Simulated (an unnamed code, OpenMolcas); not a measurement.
What B3LYP cost for SiHOClF

SiHOClF (SMILES [O][SiH](F)Cl) has 5 atoms, and is taken here as neutral and with spin multiplicity 2. A run at the B3LYP/6-31G* level (70 basis functions) took 37 s in OpenMolcas, on 1 thread of an Arm Neoverse V1. Every run below took under a minute.

Neighbour distances: Si–Cl 2.08 Å, Si–F 1.60 Å, Si–O 1.52 Å, Si–H 1.49 Å. Single points, computed with OpenMolcas 26.06. Each one ran with 1 thread of an Arm Neoverse V1.

Method  Basis                    Energy (hartree)  Dipole (D)  Wall time  Notes
r²SCAN  def2-SVP (69 functions)  −924.89021        0.91        46 s       unrestricted; also forces
HF      def2-SVP (69 functions)  −922.99351        1.58        7.2 s      unrestricted; also forces
B3LYP   6-31G* (70 functions)    −925.38862        0.87        37 s       unrestricted; Cartesian functions; also forces
PBE0    def2-SVP (69 functions)  −924.56737        0.79        30 s       unrestricted; also forces
CCSD    pcseg-0 (46 functions)   −922.18551        –           6.9 s      12 frozen orbitals; restricted open-shell

On like hardware and at like settings, PBE0/def2-SVP took about 0.66 times as long as r²SCAN/def2-SVP. A ratio under one can come from fewer iterations or a quieter host. No ratio to r²SCAN/def2-SVP is drawn for B3LYP/6-31G* or CCSD/pcseg-0, since the runs differ in settings.

Another geometry was used too. Neighbour distances: Si–Cl 2.06 Å, Si–F 1.63 Å, Si–O 1.64 Å, Si–H 1.57 Å. Single point with forces, run with the unnamed code. Settings: def2-TZVP (142 functions); unrestricted; PBE-D4. Result: energy −925.03189 hartree, dipole 1.57 D.

The B3LYP/6-31G* run was launched with:
    pymolcas test.input > test.log

Times are wall-clock times, each measured once on a host shared with other jobs, which makes it rough. The results hold for the settings shown, and need not be converged.
